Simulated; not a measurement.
# The cost of calculations on C4H8AlCl

C4H8AlCl has 14 atoms, and is taken here as neutral and with spin multiplicity 1. A run at the CCSD(T)/def2-SVP level (132 basis functions) needed 58 s, on 2 threads of an AMD EPYC (Zen 3). Every run below took under a minute.

Neighbour distances: Al–Cl 2.14 Å, Al–C 1.96 to 2.23 Å, C–C 1.38 to 1.47 Å, C–H 1.10 to 1.11 Å. Single points, computed with an electronic-structure code. Each one ran with 2 threads of an AMD EPYC (Zen 3).

| Method | Basis | Energy (hartree) | Correlation energy (hartree) | HOMO–LUMO gap (eV) | Dipole (D) | Wall time | Notes |
| --- | --- | --- | --- | --- | --- | --- | --- |
| PBE0 | def2-SVPD (195 functions) | −859.15610 | – | 5.99 | 2.56 | 22 s | also forces |
| MP2 | def2-TZVPP (320 functions) | −858.63499 | −0.94949 | – | – | 33 s | 14 frozen orbitals |
| CCSD(T) | def2-SVP (132 functions) | −858.11919 | −0.84641 | – | – | 58 s | 14 frozen orbitals |

No ratio to PBE0/def2-SVPD is drawn for MP2/def2-TZVPP or CCSD(T)/def2-SVP, since the runs differ in settings.

The CCSD(T)/def2-SVP run was launched with `dft run input.yaml --threads 2 --pin off --max-ram 5220MiB --events-out events.jsonl --progress --plain --runs-dir runs`.

Times are wall-clock times, each measured once on a shared host, where other jobs can slow it. The program was a development build of December 2026, and later builds may differ in speed. Unless noted, its times include a search for a lower state from other starts. The results hold for the settings shown, and need not be converged.
